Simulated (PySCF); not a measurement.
# How long does PBE0 take for C5H18Si4?

C5H18Si4 (SMILES [SiH3][SiH]([SiH3])[SiH2]C1CCCC1) has 27 atoms, and is taken here as neutral and with spin multiplicity 1. An NMR calculation at the PBE0/pcSseg-1 level (271 basis functions) needed 2.5 min in PySCF, on 1 thread of an Arm Neoverse N1. Every run below took under five minutes.

Neighbour distances include: Si–Si 2.35 Å, Si–C 1.89 Å, C–C 1.53 to 1.55 Å, Si–H 1.50 Å. NMR calculations, run with PySCF 2.14.0 (with in-house routines). Settings: pcSseg-1 (271 functions); density fitting. Each run used 1 thread of an Arm Neoverse N1.

| Method | Mean C shielding (ppm) | Mean H shielding (ppm) | HOMO–LUMO gap (eV) | Wall time | Notes |
| --- | --- | --- | --- | --- | --- |
| CAM-B3LYP | 152.6 | 28.87 | 9.83 | 3.4 min |  |
| PBE0 | 154.4 | 28.73 | 7.53 | 2.5 min | also field gradients |

No cost ratio is given, since the runs differ in settings.

Each time is the wall time of a single run on a shared host, where other jobs can slow it. The results hold for the settings shown, and need not be converged.
